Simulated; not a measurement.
# CH7NSi: results and run times by method

CH7NSi (SMILES [CH2][SiH2][NH3+]) has 10 atoms, and is taken here with a charge of +1 and with spin multiplicity 2. A run at the CCSD(T)/def2-SVP level (81 basis functions) needed 4.2 s, on 2 threads of an Intel Xeon Platinum 8375C (Ice Lake). Every run below took under ten seconds.

Neighbour distances include: Si–N 1.93 Å, Si–C 1.83 Å, Si–H 1.48 Å, N–H 1.03 Å. Single points, computed with an electronic-structure code. Settings: unrestricted. Hardware for each run: 2 threads of an Intel Xeon Platinum 8375C (Ice Lake).

| Method | Basis | Energy (hartree) | Correlation energy (hartree) | Wall time | Notes |
| --- | --- | --- | --- | --- | --- |
| PBE0 | def2-TZVPD (180 functions) | −386.08853 | – | 4.5 s | also forces |
| MP2 | def2-TZVPP (202 functions) | −385.62321 | −0.48043 | 2.5 s | 7 frozen orbitals |
| CCSD(T) | def2-SVP (81 functions) | −385.37397 | −0.44742 | 4.2 s | 7 frozen orbitals |

No ratio to PBE0/def2-TZVPD is drawn for MP2/def2-TZVPP or CCSD(T)/def2-SVP, since the runs differ in settings.

Another geometry was used too. Neighbour distances include: Si–N 1.98 Å, Si–C 1.84 Å, Si–H 1.45 Å, N–H 1.02 Å. Single point, computed with an electronic-structure code. Settings: def2-SVP (81 functions); unrestricted; no search from other starts. r²SCAN-D4 took 1.4 s on 2 threads of an Intel Xeon Platinum 8375C (Ice Lake). Result: energy −386.03011 hartree.

The CCSD(T)/def2-SVP run was launched with `dft run input.yaml --threads 2 --pin off --max-ram 4350MiB --events-out events.jsonl --progress --plain --runs-dir runs`.

Each time is the wall time of a single run on a shared host, where other jobs can slow it. The program was a development build of December 2026, and later builds may differ in speed. Unless noted, its times include a search for a lower state from other starts. Results belong to these settings; their convergence is not shown here.
